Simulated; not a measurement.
# The cost of calculations on Zn24H2SO24

The system is a slab of composition Zn24H2SO24. A run at the HSE06-D3(BJ) level (51 atoms, 1×1×1 k mesh) took 57 s, on 8 threads of an Intel Xeon 6975P-C (Granite Rapids).

Cell: 51 atoms, edges of 9.750, 10.414 and 19.253 Å, angles of 90°. Single points, computed with an electronic-structure code. Settings: a 1×1×1 k mesh; no spin polarisation. Each run used 8 threads of an Intel Xeon 6975P-C (Granite Rapids).
- PBEsol (plane waves to 420 eV with PAW; also forces): 4.4 s; gap 0.85 eV, largest force 1.891 eV/Å
- revPBE-D3(BJ) (plane waves to 420 eV with PAW; also forces): 4.6 s; gap 0.92 eV, largest force 1.564 eV/Å
- r²SCAN+rVV10 (plane waves to 500 eV with PAW; also forces): 98 s; gap 1.18 eV, largest force 1.946 eV/Å
- HSE06-D3(BJ) (plane waves to 420 eV with PAW): 57 s; gap 2.34 eV

No ratio to PBEsol is drawn for r²SCAN+rVV10 or HSE06-D3(BJ), since the runs differ in settings. The gap is 1.49 eV wider with HSE06-D3(BJ) than with PBEsol. The forces show that the atoms are well away from equilibrium.

The HSE06-D3(BJ) run was launched with `dft run input.yaml --threads 8 --pin off --max-ram 15360MiB --backend cpu --events-out ev --progress --plain --runs-dir out`.

Each time is the wall time of a single run on a shared host, where other jobs can slow it. The times of the program are those of a development build of December 2026. Gaps lie between the cell's highest filled and lowest empty level on the k mesh. Results belong to these settings; their convergence is not shown here.
